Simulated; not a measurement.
# Timings for C5H9Ga: r²SCAN, CCSD(T) and more

C5H9Ga (SMILES C#C[CH2][GaH][CH2]C) has 15 atoms, and is taken here as neutral and with spin multiplicity 1. A run at the CCSD(T)/def2-SVP level (147 basis functions) finished in 2.0 min, on 2 threads of an Intel Xeon at 2.5 GHz (Skylake/Cascade Lake). Every run below took under five minutes.

Neighbour distances: Ga–C 1.97 to 2.00 Å, C–C 1.22 to 1.53 Å, Ga–H 1.57 Å, C–H 1.07 to 1.11 Å. Single points, run with an electronic-structure code. Hardware for each run: 2 threads of an Intel Xeon at 2.5 GHz (Skylake/Cascade Lake).

| Method | Basis | Energy (hartree) | Correlation energy (hartree) | Wall time | Notes |
| --- | --- | --- | --- | --- | --- |
| MP2 | def2-TZVPP (329 functions) | −2118.88208 | −1.06149 | 52 s | 14 frozen orbitals |
| CCSD(T) | def2-SVP (147 functions) | −2118.33858 | −0.97990 | 2.0 min | 14 frozen orbitals |

No cost ratio is given, since the runs differ in settings.

Another geometry was used too. Neighbour distances: Ga–C 2.07 Å, C–C 1.20 to 1.53 Å, Ga–H 1.60 Å, C–H 1.05 to 1.10 Å. Single point, run with an electronic-structure code. Settings: def2-SVP (147 functions); no search from other starts. r²SCAN-D4 took 11 s on 2 threads of an Intel Xeon at 2.5 GHz (Skylake/Cascade Lake). Result: energy −2120.18910 hartree, HOMO–LUMO gap 3.90 eV.

The CCSD(T)/def2-SVP run was launched with `dft run input.yaml --threads 2 --pin off --max-ram 5220MiB --events-out events.jsonl --progress --plain --runs-dir runs`.

Each time is the wall time of a single run on a host shared with other jobs, which makes it rough. The times of the program are those of a development build of December 2026. Unless noted, its times include a search for a lower state from other starts. Results belong to these settings; their convergence is not shown here.
